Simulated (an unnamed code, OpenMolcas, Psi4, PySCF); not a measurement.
# Timings for SiF5: PBE, RPA@PBE and more

SiF5 has 6 atoms, and is taken here with a charge of −1 and with spin multiplicity 1. A run at the RPA@PBE/def2-TZVPD level (243 basis functions) finished in 5.5 s in the unnamed code, on 4 threads of an Intel Xeon at 2.7 GHz, building on an earlier run.

Neighbour distances: Si–F 1.65 to 1.69 Å. Single points, run with the unnamed code. Settings: no search from other starts. Each one ran with 4 threads of an Intel Xeon at 2.7 GHz.

| Method | Basis | Energy (hartree) | Correlation energy (hartree) | HOMO–LUMO gap (eV) | Wall time | Notes |
| --- | --- | --- | --- | --- | --- | --- |
| PBE-D4 | def2-TZVPD (243 functions) | −788.73113 | – | 6.69 | 2.0 s | started from an earlier run |
| revPBE-D4 | def2-TZVPD (243 functions) | −789.11126 | – | 6.53 | 2.0 s | started from an earlier run |
| r²SCAN-D4 | def2-TZVPD (243 functions) | −789.12723 | – | 7.77 | 3.6 s | started from an earlier run; also forces |
| HF | 6-31G (58 functions) | −786.28429 | – | 21.21 | 0.40 s |  |
| B3LYP-D4 | def2-TZVPD (243 functions) | −789.37618 | – | 8.78 | 2.8 s | started from an earlier run |
| HSE06-D4 | def2-TZVPD (243 functions) | −788.72581 | – | 8.64 | 3.5 s | started from an earlier run |
| PBE0-D4 | def2-TZVPD (243 functions) | −788.75239 | – | 9.34 | 3.4 s | started from an earlier run |
| B2PLYP | def2-TZVPD (243 functions) | −788.98375 | – | – | 5.5 s | 10 frozen orbitals; started from an earlier run |
| MP2 | def2-TZVPD (243 functions) | −788.14347 | −1.39861 | – | 4.0 s | 10 frozen orbitals; started from an earlier run |
| RPA@PBE | def2-TZVPD (243 functions) | −788.72752 | −2.06556 | – | 5.5 s | 10 frozen orbitals; started from an earlier run |
| CCSD(T) | def2-SVPD (139 functions) | −787.14941 | −1.12317 | – | 23 s | 10 frozen orbitals; started from an earlier run |

No ratio to PBE-D4/def2-TZVPD is drawn for the higher levels, because of different settings or a start from an earlier run.

Another geometry was used too. Neighbour distances: Si–F 1.63 to 1.67 Å. Single points, computed with Psi4 1.11. Settings: 6-31G* (88 functions).

| Method | Energy (hartree) | Correlation energy (hartree) | HOMO–LUMO gap (eV) | Hardware | Notes |
| --- | --- | --- | --- | --- | --- |
| PBE | −788.39106 | – | 8.73 | 1 thread, AMD EPYC 9R45 (Zen 5) | also forces |
| r²SCAN | −788.80396 | – | 10.05 | 1 thread, AMD EPYC 9R45 (Zen 5) | also forces |
| HF | −786.45866 | – | 21.67 | 1 thread, AMD EPYC 7R43 (Zen 3) | also forces |
| BHLYP | −788.86439 | – | 15.12 | 1 thread, AMD EPYC 9R45 (Zen 5) | also forces |
| B2PLYP | −788.53605 | – | – | 1 thread, Intel Xeon 6975P-C (Granite Rapids) | 10 frozen orbitals; density fitting for correlation |
| MP2 | −787.40610 | −0.94744 | – | 1 thread, AMD EPYC 7R43 (Zen 3) | 10 frozen orbitals |
| MP3 | −787.39654 | −0.93788 | – | 1 thread, Intel Xeon Platinum 8488C (Sapphire Rapids) | 10 frozen orbitals |
| CCSD(T) | −787.42659 | −0.96794 | – | 1 thread, AMD EPYC 9R45 (Zen 5) | 10 frozen orbitals |

MP2 gives 98 % of the correlation energy of CCSD(T).

Neighbour distances: Si–F 1.63 to 1.67 Å. Single points, run with PySCF 2.14.0. Settings: density fitting. Each run used 2 threads of an Intel Xeon at 2.5 GHz (Skylake/Cascade Lake).

| Method | Basis | Energy (hartree) | Correlation energy (hartree) | HOMO–LUMO gap (eV) | Notes |
| --- | --- | --- | --- | --- | --- |
| PBE-D4 | def2-TZVPPD (248 functions) | −788.73012 | – | 6.66 |  |
| r²SCAN-D4 | def2-TZVPPD (248 functions) | −789.12893 | – | 7.74 |  |
| B3LYP-D4 | def2-TZVPPD (248 functions) | −789.37711 | – | 8.74 |  |
| B2PLYP | def2-TZVPPD (248 functions) | −788.98546 | – | – | 10 frozen orbitals |
| MP2 | def2-QZVPPD (406 functions) | −788.30427 | −1.52243 | – | 10 frozen orbitals |
| CCSD(T) | def2-SVPD (139 functions) | −787.14644 | −1.11933 | – | 10 frozen orbitals |

Neighbour distances: Si–F 1.63 to 1.67 Å. Single points, computed with OpenMolcas 26.06. Settings: 6-31G* (88 functions). Hardware for each run: 1 thread of an AMD EPYC 7R43 (Zen 3).

| Method | Energy (hartree) | Correlation energy (hartree) | HOMO–LUMO gap (eV) | Notes |
| --- | --- | --- | --- | --- |
| PBE | −788.39106 | – | 8.73 | also forces |
| r²SCAN | −788.80398 | – | 10.05 | also forces |
| HF | −786.45866 | – | 21.67 | also forces |
| B3LYP | −789.03734 | – | 11.28 | also forces |
| B2PLYP | −788.53527 | – | – | 10 frozen orbitals |
| MP2 | −787.40610 | −0.94744 | – | 10 frozen orbitals |
| CCSD(T) | −787.42659 | −0.96794 | – | 10 frozen orbitals |

MP2 gives 98 % of the correlation energy of CCSD(T).

The RPA@PBE/def2-TZVPD run was launched with `dft run in.yaml --threads 4 --pin off --events-out ev --progress --plain --max-ram 3916MiB`.

Times are wall-clock times, each measured once on a host shared with other jobs, which makes it rough. The unnamed code was a development build of December 2026, and later builds may differ in speed. The results hold for the settings shown, and need not be converged.
